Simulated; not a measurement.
# The cost of calculations on AlBSiNH5

AlBSiNH5 has 9 atoms, and is taken here as neutral and with spin multiplicity 1. A run at the CCSD(T)/def2-TZVPP level (216 basis functions) took 53 s, on 2 threads of an Arm Neoverse V2.

Neighbour distances include: Al–Si 2.45 Å, Al–N 1.77 Å, B–N 1.25 Å, Si–H 1.49 Å. Single points, computed with an electronic-structure code. Settings: def2-TZVPP (216 functions). Hardware for each run: 2 threads of an Arm Neoverse V2.

| Method | Energy (hartree) | Correlation energy (hartree) | HOMO–LUMO gap (eV) | Wall time | Notes |
| --- | --- | --- | --- | --- | --- |
| PBE-D4 | −614.20749 | – | – | 2.2 s |  |
| r²SCAN-D4 | −614.50310 | – | – | 4.5 s |  |
| B3LYP-D4 | −614.67566 | – | – | 2.7 s |  |
| PBE0-D4 | −614.26799 | – | 5.63 | 3.1 s |  |
| ωB97M-V | −614.52812 | – | – | 9.5 s |  |
| CCSD(T) | −613.54512 | −0.55869 | – | 53 s | 12 frozen orbitals |

With matching settings and hardware, r²SCAN-D4 took about 2.0 times as long as PBE-D4, ωB97M-V about 4.3 times and CCSD(T) about 24 times.

The CCSD(T) run was launched with `dft run in.yaml --threads 2 --pin off --events-out ev --progress --plain --max-ram 4352MiB`.

Each time is the wall time of a single run on a host shared with other jobs, which makes it rough. The program was a development build of December 2026, and later builds may differ in speed. Unless noted, its times include a search for a lower state from other starts. The results hold for the settings shown, and need not be converged.
